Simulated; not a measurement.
# The cost of calculations on KTaSe2

The system is a crystal of composition KTaSe2. A run at the HSE06 level (4 atoms, 6×6×4 k mesh) needed 17 min, on 1 thread of an Arm Neoverse V2.

Cell: 4 atoms, space group P-6m2, edges of 3.600, 3.600 and 8.198 Å, angles of 90°, 90° and 120°, 23.00 Å³ per atom. Single points, computed with an electronic-structure code. Settings: no spin polarisation.

| Method | Basis | k mesh | Gap (eV) | Pressure (GPa) | Largest force (eV/Å) | Wall time | Hardware | Notes |
| --- | --- | --- | --- | --- | --- | --- | --- | --- |
| PBE | PAW, 420 eV | 6×6×2 | 0.66 | 0.0 | 0.008 | 4.0 s | 1 thread, AMD EPYC 7R43 (Zen 3) | also forces and stress |
| r²SCAN | PAW, 500 eV | 12×12×4 | 0.80 | – | – | 41 s | 1 thread, AMD EPYC 7R43 (Zen 3) | started from an earlier run; also analysis of states |
| HSE06 | PAW, 420 eV | 6×6×4 | 1.12 | −2.2 | 0.234 | 17 min | 1 thread, Arm Neoverse V2 | also forces, stress, bands on a path, DOS, populations and fields on a grid |

No ratio to PBE is drawn for r²SCAN or HSE06, since the runs differ in hardware or settings.

The HSE06 run was launched with `dft run input.yaml --threads 1 --pin off --max-ram 3072MiB --backend cpu --events-out ev --progress --plain --runs-dir out`.

Times are wall-clock times, each measured once on a host shared with other jobs, which makes it rough. The program was a development build of December 2026, and later builds may differ in speed. Gaps are read on the k mesh, which can miss the band edges. Results belong to these settings; their convergence is not shown here.
